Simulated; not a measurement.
# Timings for AlBH3Se: PBE, CCSD(T) and more

AlBH3Se has 6 atoms, and is taken here with a charge of −1 and with spin multiplicity 1. A run at the CCSD(T)/def2-TZVPPD level (193 basis functions) finished in 71 s, on 2 threads of an Arm Neoverse V2.

Neighbour distances include: Al–Se 2.30 Å, B–Se 2.22 Å, Al–B 2.07 Å, Al–H 1.62 Å. Single points, run with an electronic-structure code. Settings: def2-TZVPPD (193 functions). Each one ran with 2 threads of an Arm Neoverse V2.

| Method | Energy (hartree) | Correlation energy (hartree) | HOMO–LUMO gap (eV) | Wall time | Notes |
| --- | --- | --- | --- | --- | --- |
| PBE-D4 | −2670.18154 | – | – | 3.2 s |  |
| r²SCAN-D4 | −2670.66379 | – | – | 6.5 s |  |
| B3LYP-D4 | −2670.79216 | – | – | 4.6 s |  |
| PBE0-D4 | −2670.28694 | – | 3.92 | 4.0 s |  |
| ωB97M-V | −2670.54361 | – | – | 14 s |  |
| CCSD(T) | −2668.77415 | −0.53323 | – | 71 s | 15 frozen orbitals |

On like hardware and at like settings, r²SCAN-D4 took about 2.1 times as long as PBE-D4, ωB97M-V about 4.3 times and CCSD(T) about 22 times.

The CCSD(T) run was launched with `dft run in.yaml --threads 2 --pin off --events-out ev --progress --plain --max-ram 4352MiB`.

Each time is the wall time of a single run on a host shared with other jobs, which makes it rough. The program was a development build of December 2026, and later builds may differ in speed. Unless noted, its times include a search for a lower state from other starts. The results hold for the settings shown, and need not be converged.
